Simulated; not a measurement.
# BSi2H2F at 2 levels of theory: results, times and hardware

BSi2H2F has 6 atoms, and is taken here with a charge of +1 and with spin multiplicity 2. A run at the r²SCAN-D4/def2-SVP level (74 basis functions) took 2.4 s, on 1 thread of an Intel Xeon 6975P-C (Granite Rapids). Every run below took under ten seconds.

Neighbour distances: Si–F 1.57 Å, B–Si 1.79 to 1.87 Å, Si–H 1.47 Å. Single points, run with an electronic-structure code. Settings: unrestricted. Each one ran with 1 thread of an Intel Xeon 6975P-C (Granite Rapids).

| Method | Basis | Energy (hartree) | Wall time | Notes |
| --- | --- | --- | --- | --- |
| r²SCAN-D4 | def2-SVP (74 functions) | −704.08069 | 2.4 s | no search from other starts |
| HF | STO-3G (30 functions) | −694.41919 | 0.81 s |  |

No cost ratio is given, since the runs differ in settings. ⟨S²⟩ of the unrestricted determinant reaches 1.41, against 0.75 for a pure spin state.

The r²SCAN-D4/def2-SVP run was launched with `dft run input.yaml --threads 1 --pin off --max-ram 2610MiB --events-out events.jsonl --progress --plain --runs-dir runs`.

Times are wall-clock times, each measured once on a host shared with other jobs, which makes it rough. The times of the program are those of a development build of December 2026. Unless noted, its times include a search for a lower state from other starts. The results hold for the settings shown, and need not be converged.
